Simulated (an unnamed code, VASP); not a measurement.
# The cost of calculations on YOs2

The system is a crystal of composition YOs2.

Cell: 6 atoms, space group Fd-3m, edges of 5.360 Å, angles of 60°, 18.15 Å³ per atom. Single points with forces and stress, computed with the unnamed code. Settings: plane waves to 420 eV with PAW; no spin polarisation. Each one ran with 4 threads of an Arm Neoverse V2.

| Method | k mesh | Gap (eV) | Pressure (GPa) | Wall time | Notes |
| --- | --- | --- | --- | --- | --- |
| PBE | 4×4×4 | none | 0.2 | 0.61 s |  |
| PBEsol | 8×8×8 | none | −6.8 | 14 s | also bands on a path, DOS, Bader charges and populations |

No ratio is drawn from the two times, since the runs differ in settings.

Another cell: 6 atoms, space group Fd-3m, edges of 5.189 Å, angles of 60°, 16.47 Å³ per atom. Single point with populations and fields on a grid, run with VASP 6.6.1. Settings: plane waves to 660 eV with PAW (Os, Y_sv); an 8×8×8 k mesh; noncollinear spin; r²SCAN+SOC with 4 MPI ranks on an AMD EPYC 9R14 (Zen 4). Result: pressure 23.8 GPa.

Each step of the r²SCAN+SOC run was launched with `mpirun -np 4 vasp_ncl > vasp.out`.

Each time is the wall time of a single run on a shared host, where other jobs can slow it. The times of the unnamed code are those of a development build of December 2026. Results belong to these settings; their convergence is not shown here.
